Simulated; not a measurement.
LiSiNH2O: results and run times by method

LiSiNH2O has 6 atoms, and is taken here as neutral and with spin multiplicity 1. A run at the CCSD(T)/def2-TZVPP level (151 basis functions) took 25 s, on 1 thread of an Arm Neoverse V2.

Neighbour distances include: Si–O 1.60 Å, Si–N 1.93 Å, Li–Si 2.50 Å, Li–O 1.76 Å. Single points, run with an electronic-structure code. Each run used 1 thread of an Arm Neoverse V2.

Method   Basis                       Energy (hartree)  Correlation energy (hartree)  HOMO–LUMO gap (eV)  Dipole (D)  Wall time  Notes
PBE0     def2-TZVPD (155 functions)  −428.07348        –                             4.94                4.93        4.2 s      also forces
CCSD(T)  def2-TZVPP (151 functions)  −427.66831        −0.64840                      –                   –           25 s       7 frozen orbitals

No ratio is drawn from the two times, since the runs differ in settings.

Another geometry was used too. Neighbour distances include: Si–O 1.55 Å, Si–N 1.84 Å, Li–Si 2.53 Å, Li–O 1.70 Å. Single point, run with an electronic-structure code. Settings: def2-SVP (65 functions); no search from other starts. r²SCAN-D4 took 1.6 s on 1 thread of an Arm Neoverse V2. Result: energy −427.98083 hartree.

The CCSD(T)/def2-TZVPP run was launched with:
    dft run input.yaml --threads 1 --pin off --max-ram 2610MiB --events-out events.jsonl --progress --plain --runs-dir runs

Times are wall-clock times, each measured once on a shared host, where other jobs can slow it. The times of the program are those of a development build of December 2026. Unless noted, its times include a search for a lower state from other starts. Results belong to these settings; their convergence is not shown here.
